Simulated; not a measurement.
The cost of calculations on BPNH2F

BPNH2F (SMILES FB=NP) has 6 atoms, and is taken here as neutral and with spin multiplicity 1. A run at the CCSD(T)/def2-TZVPP level (163 basis functions) needed 91 s, on 1 thread of an AMD EPYC (Zen 3).

Neighbour distances: P–N 1.69 Å, B–F 1.29 Å, B–N 1.25 Å, P–H 1.44 Å. Single points, computed with an electronic-structure code. Hardware for each run: 1 thread of an AMD EPYC (Zen 3).

Method   Basis                       Energy (hartree)  Correlation energy (hartree)  HOMO–LUMO gap (eV)  Dipole (D)  Wall time  Notes
PBE0     def2-TZVPD (175 functions)  −521.81383        –                             6.28                0.79        13 s       also forces
CCSD(T)  def2-TZVPP (163 functions)  −521.35582        −0.73362                      –                   –           91 s       8 frozen orbitals

No ratio is drawn from the two times, since the runs differ in settings.

Another geometry was used too. Neighbour distances: P–N 1.68 Å, B–F 1.28 Å, B–N 1.26 Å, P–H 1.41 Å. Single point, computed with an electronic-structure code. Settings: def2-SVP (70 functions); no search from other starts. r²SCAN-D4 took 3.3 s on 1 thread of an AMD EPYC (Zen 3). Result: energy −521.68396 hartree, HOMO–LUMO gap 5.69 eV.

The CCSD(T)/def2-TZVPP run was launched with:
    dft run input.yaml --threads 1 --pin off --max-ram 2610MiB --events-out events.jsonl --progress --plain --runs-dir runs

Times are wall-clock times, each measured once on a host shared with other jobs, which makes it rough. The program was a development build of December 2026, and later builds may differ in speed. Unless noted, its times include a search for a lower state from other starts. Results belong to these settings; their convergence is not shown here.
